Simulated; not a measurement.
# C7H21N4Nb at 7 levels of theory: results, times and hardware

C7H21N4Nb has 33 atoms, and is taken here as neutral and with spin multiplicity 1. A run at the CCSD(T)/def2-SVP level (290 basis functions) took 15 s, on one NVIDIA H100 GPU and 2 threads of an AMD EPYC 7R13 (Zen 3), building on an earlier run. Every run below took under a minute.

Neighbour distances: Nb–N 1.77 to 2.02 Å, C–N 1.42 to 1.45 Å, C–H 1.11 to 1.12 Å. Single points, computed with an electronic-structure code. Settings: no search from other starts; core potential; started from an earlier run. Each run used one NVIDIA H100 GPU and 2 threads of an AMD EPYC 7R13 (Zen 3).

| Method | Basis | Energy (hartree) | Correlation energy (hartree) | HOMO–LUMO gap (eV) | Wall time | Notes |
| --- | --- | --- | --- | --- | --- | --- |
| PBE-D4 | def2-SVP (290 functions) | −554.49943 | – | 3.62 | 2.4 s |  |
| r²SCAN-D4 | def2-TZVP (507 functions) | −555.39711 | – | 3.91 | 3.3 s | density fitting |
| PBE0-D4 | def2-SVP (290 functions) | −554.51123 | – | 5.60 | 2.7 s |  |
| B2PLYP | def2-TZVP (507 functions) | −555.09282 | – | – | 4.1 s | 11 frozen orbitals; density fitting |
| MP2 | def2-TZVP (507 functions) | −554.16525 | −2.48336 | – | 3.6 s | 11 frozen orbitals |
| RPA@PBE | def2-TZVP (507 functions) | −555.44561 | −3.91570 | – | 6.5 s | 11 frozen orbitals |
| CCSD(T) | def2-SVP (290 functions) | −553.37408 | −2.24234 | – | 15 s | 11 frozen orbitals |

No ratio to PBE-D4/def2-SVP is drawn for the higher levels, because of different settings or a start from an earlier run.

The CCSD(T)/def2-SVP run was launched with `dft run in.yaml --threads 2 --pin off --events-out ev --progress --plain --max-ram 22528MiB --backend cuda --devices 0, --max-vram 18GiB`.

Each time is the wall time of a single run on a host shared with other jobs, which makes it rough. Other jobs may have used the GPU too. The program was a development build of December 2026, and later builds may differ in speed. The results hold for the settings shown, and need not be converged.
